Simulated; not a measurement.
C2H10BNSi: results and run times by method

C2H10BNSi (SMILES NCBC[SiH3]) has 15 atoms, and is taken here as neutral and with spin multiplicity 1. A run at the CCSD(T)/def2-TZVPP level (306 basis functions) finished in 16 min, on 4 threads of an Arm Neoverse V1.

Neighbour distances include: Si–C 1.89 Å, C–N 1.45 Å, B–C 1.54 to 1.56 Å, Si–H 1.49 Å. Single points, run with an electronic-structure code. Each run used 4 threads of an Arm Neoverse V1.

Method      Basis                       Energy (hartree)  Correlation energy (hartree)  HOMO–LUMO gap (eV)  Dipole (D)  Wall time  Notes
LDA         def2-TZVPP (306 functions)  −448.68592        –                             3.19                –           1.9 s
BLYP-D4     def2-TZVPP (306 functions)  −451.30907        –                             3.41                –           3.6 s
B97M-V      def2-TZVPP (306 functions)  −451.31281        –                             4.12                –           13 s
r²SCAN-D4   def2-TZVPP (306 functions)  −451.25464        –                             4.01                1.82        6.5 s      also forces
HF          def2-TZVP (221 functions)   −450.28889        –                             –                   1.91        2.6 s      scalar-relativistic; also forces
HSE06-D4    def2-TZVPP (306 functions)  −451.04704        –                             5.01                –           4.7 s
PBE0-D4     def2-TZVPP (306 functions)  −451.06476        –                             5.80                –           4.2 s
r²SCANh-D4  def2-TZVPP (306 functions)  −451.24828        –                             4.90                –           7.0 s
PBE-QIDH    def2-TZVPP (306 functions)  −450.94957        –                             –                   –           8.5 s      9 frozen orbitals
MP2         def2-QZVPP (598 functions)  −450.55262        −0.84816                      –                   –           38 s       9 frozen orbitals
RPA@PBE     def2-TZVPP (306 functions)  −451.02292        −1.39033                      –                   –           8.5 s      9 frozen orbitals
CCSD(T)     def2-TZVPP (306 functions)  −450.57808        −0.89064                      –                   –           16 min     9 frozen orbitals

On like hardware and at like settings, PBE-QIDH/def2-TZVPP took about 4.6 times as long as LDA/def2-TZVPP, RPA@PBE/def2-TZVPP about 4.6 times and CCSD(T)/def2-TZVPP about 530 times. No ratio to LDA/def2-TZVPP is drawn for r²SCAN-D4/def2-TZVPP or MP2/def2-QZVPP, since the runs differ in settings.

The CCSD(T)/def2-TZVPP run was launched with:
    dft run in.yaml --threads 4 --pin off --events-out ev --progress --plain --max-ram 10444MiB

Each time is the wall time of a single run on a host shared with other jobs, which makes it rough. The program was a development build of December 2026, and later builds may differ in speed. Unless noted, its times include a search for a lower state from other starts. Results belong to these settings; their convergence is not shown here.
